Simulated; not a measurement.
# C3H6ClFSi at 8 levels of theory: results, times and hardware

C3H6ClFSi (SMILES CC1(Cl)[SiH2]C1F) has 12 atoms, and is taken here as neutral and with spin multiplicity 1. A run at the CCSD(T)/def2-TZVPP level (292 basis functions) needed 7.0 s, on one NVIDIA H100 GPU and 2 threads of an AMD EPYC 7R13 (Zen 3). Every run below took under ten seconds.

Neighbour distances include: C–Cl 1.77 Å, Si–C 1.87 to 1.88 Å, C–F 1.37 Å, C–C 1.51 to 1.52 Å. Single points, computed with an electronic-structure code. Hardware for each run: one NVIDIA H100 GPU and 2 threads of an AMD EPYC 7R13 (Zen 3).

| Method | Basis | Energy (hartree) | Correlation energy (hartree) | HOMO–LUMO gap (eV) | Dipole (D) | Wall time | Notes |
| --- | --- | --- | --- | --- | --- | --- | --- |
| PBE-D4 | def2-TZVPP (292 functions) | −966.94059 | – | 4.54 | 1.50 | 2.5 s | also forces |
| r²SCAN-D4 | def2-TZVPP (292 functions) | −967.35324 | – | 4.99 | 1.64 | 3.0 s | also forces |
| B3LYP-D4 | def2-TZVPP (292 functions) | −967.57429 | – | 6.18 | 1.77 | 2.9 s | also forces |
| PBE0-D4 | def2-TZVPP (292 functions) | −967.01822 | – | 6.59 | – | 2.7 s |  |
| ωB97X-V | def2-TZVPP (292 functions) | −967.34116 | – | 10.89 | – | 3.5 s |  |
| B2PLYP | def2-TZVPP (292 functions) | −967.10252 | – | – | – | 3.5 s | 14 frozen orbitals |
| MP2 | def2-QZVPP (548 functions) | −966.19046 | −1.15065 | – | – | 6.0 s | 14 frozen orbitals |
| CCSD(T) | def2-TZVPP (292 functions) | −966.17245 | −1.16390 | – | – | 7.0 s | 14 frozen orbitals |

No ratio to PBE-D4/def2-TZVPP is drawn for the higher levels, because of different settings or a GPU on a shared host.

The CCSD(T)/def2-TZVPP run was launched with `dft run in.yaml --threads 2 --pin off --events-out ev --progress --plain --max-ram 22528MiB --backend cuda --devices 0, --max-vram 18GiB`.

Times are wall-clock times, each measured once on a shared host, where other jobs can slow it. Other jobs may have used the GPU too. The program was a development build of December 2026, and later builds may differ in speed. Unless noted, its times include a search for a lower state from other starts. Results belong to these settings; their convergence is not shown here.
